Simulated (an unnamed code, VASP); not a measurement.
# The cost of calculations on K3AsSe4

The system is a periodic cell of composition K3AsSe4. A run at the r²SCAN level (32 atoms, 3×3×3 k mesh) took 18 min in the unnamed code, on 1 thread of an Arm Neoverse V2.

Cell: 32 atoms, space group Pnma, edges of 9.490, 10.988 and 9.909 Å, angles of 90°, 32.29 Å³ per atom. Single points with forces, stress, populations, fields on a grid and field gradients, run with the unnamed code. Settings: a 3×3×3 k mesh; no spin polarisation. Hardware for each run: 1 thread of an Arm Neoverse V2.

| Method | Basis | Gap (eV) | Pressure (GPa) | Largest force (eV/Å) | Wall time |
| --- | --- | --- | --- | --- | --- |
| PBE | PAW, 420 eV | 1.29 | 1.1 | 0.377 | 4.4 min |
| r²SCAN | PAW, 500 eV | 1.63 | 0.0 | 0.021 | 18 min |

No cost ratio is given, since the runs differ in settings.

The cell is the same as above. Single point with forces, stress and field gradients, computed with VASP 6.6.1. Settings: plane waves to 440 eV with PAW (As, K_sv, Se); a 3×3×3 k mesh; no spin polarisation. r²SCAN result: gap 1.62 eV, pressure 0.0 GPa, largest force 0.015 eV/Å.

The r²SCAN (unnamed code) run was launched with `dft run input.yaml --threads 1 --pin off --max-ram 3072MiB --backend cpu --events-out ev --progress --plain --runs-dir out`.

Times are wall-clock times, each measured once on a host shared with other jobs, which makes it rough. The unnamed code was a development build of December 2026, and later builds may differ in speed. Gaps are read on the k mesh, which can miss the band edges. The results hold for the settings shown, and need not be converged.
